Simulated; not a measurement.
What PBE and PBE0 cost for PdTe

The system is a crystal of composition PdTe. A relaxation of cell and atoms at the PBE0 level (2 atoms, 4×4×4 k mesh) needed 76 s, on 2 threads of an Intel Xeon Platinum 8259CL (Cascade Lake). Every run below took under five minutes.

Starting cell: 2 atoms, space group Pm-3m, edges of 3.631 Å, angles of 90°, 23.94 Å³ per atom. Relaxations of cell and atoms, run with an electronic-structure code. Settings: plane waves to 420 eV with PAW; no spin polarisation.

Method  k mesh  Relaxed volume (Å³/atom)  Gap (eV)  Wall time  Hardware                                                      Notes
PBEsol  7×7×7   19.52                     none      4.9 s      2 threads, Arm Neoverse V2
HF      4×4×4   21.70                     none      82 s       2 threads, Intel Xeon Platinum 8223CL (Skylake/Cascade Lake)
PBE0    4×4×4   19.86                     none      76 s       2 threads, Intel Xeon Platinum 8259CL (Cascade Lake)          also fields on a grid

No ratio to PBEsol is drawn for PBE0, since the runs differ in hardware and settings.

The cell is the same as at the start above. Single points with forces and stress, computed with an electronic-structure code. Settings: a 4×4×4 k mesh; no spin polarisation.

Method  Basis              Gap (eV)  Pressure (GPa)  Wall time  Hardware
PBE     all-electron LAPW  none      −11.1           2.0 s      1 thread, Intel Xeon 6975P-C (Granite Rapids)
PBE0    PAW, 420 eV        none      −13.5           17 s       1 × NVIDIA H100 + 2 threads, AMD EPYC 7R13 (Zen 3)

No ratio is drawn from the two times, since the runs differ in hardware and settings.

The PBE0 (relaxation) run was launched with:
    dft run input.yaml --threads 2 --pin off --max-ram 5632MiB --backend cpu --events-out ev --progress --plain --runs-dir out

Times are wall-clock times, each measured once on a host shared with other jobs, which makes it rough. Other jobs may have used the GPU too. The times of the program are those of a development build of December 2026. The results hold for the settings shown, and need not be converged.
